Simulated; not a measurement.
# How long does CCSD(T) take for C2H3FInNa?

C2H3FInNa has 8 atoms, and is taken here as neutral and with spin multiplicity 1. A run at the CCSD(T)/def2-SVP level (98 basis functions) took 14 s, on 2 threads of an Arm Neoverse V1. Every run below took under a minute.

Neighbour distances include: Na–In 3.19 Å, In–C 2.46 Å, Na–F 2.21 Å, Na–C 2.55 to 2.67 Å. Single points, run with an electronic-structure code. Settings: core potential. Each one ran with 2 threads of an Arm Neoverse V1.
- MP2 (def2-TZVPP, 217 functions; 8 frozen orbitals): 9.0 s; energy −529.06396 hartree, correlation energy −1.03542 hartree
- CCSD(T) (def2-SVP, 98 functions; 8 frozen orbitals): 14 s; energy −528.35177 hartree, correlation energy −0.59793 hartree

No cost ratio is given, since the runs differ in settings.

The CCSD(T)/def2-SVP run was launched with `dft run input.yaml --threads 2 --pin off --max-ram 4350MiB --events-out events.jsonl --progress --plain --runs-dir runs`.

Times are wall-clock times, each measured once on a shared host, where other jobs can slow it. The times of the program are those of a development build of December 2026. Unless noted, its times include a search for a lower state from other starts. Results belong to these settings; their convergence is not shown here.
